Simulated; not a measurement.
# How long does CCSD(T) take for Na7H6?

Na7H6 has 13 atoms, and is taken here as neutral and with spin multiplicity 2. A run at the CCSD(T)/def2-SVP level (135 basis functions) finished in 6.0 min, on 4 threads of an Arm Neoverse V1, building on an earlier run. Every run below took under ten minutes.

Neighbour distances: Na–Na 3.10 to 3.88 Å, Na–H 2.01 to 2.31 Å. Single points, run with an electronic-structure code. Settings: unrestricted; no search from other starts; started from an earlier run. Hardware for each run: 4 threads of an Arm Neoverse V1.

| Method | Basis | Energy (hartree) | Correlation energy (hartree) | Dipole (D) | Wall time | Notes |
| --- | --- | --- | --- | --- | --- | --- |
| PBE-D4 | def2-TZVP (260 functions) | −1138.83193 | – | 4.23 | 14 s | also forces |
| B97M-V | def2-TZVP (260 functions) | −1139.43566 | – | – | 57 s |  |
| r²SCAN-D4 | def2-TZVP (260 functions) | −1139.44726 | – | – | 31 s |  |
| PBE0-D4 | def2-TZVP (260 functions) | −1138.94194 | – | – | 27 s |  |
| MP2 | def2-TZVP (260 functions) | −1137.76991 | −1.30454 | – | 17 s | 7 frozen orbitals |
| CCSD(T) | def2-SVP (135 functions) | −1136.24784 | −0.19654 | – | 6.0 min | 7 frozen orbitals |

No ratio to PBE-D4/def2-TZVP is drawn for the higher levels, since the runs differ in settings.

The CCSD(T)/def2-SVP run was launched with `dft run in.yaml --threads 4 --pin off --events-out ev --progress --plain --max-ram 4787MiB`.

Times are wall-clock times, each measured once on a host shared with other jobs, which makes it rough. The program was a development build of December 2026, and later builds may differ in speed. The results hold for the settings shown, and need not be converged.
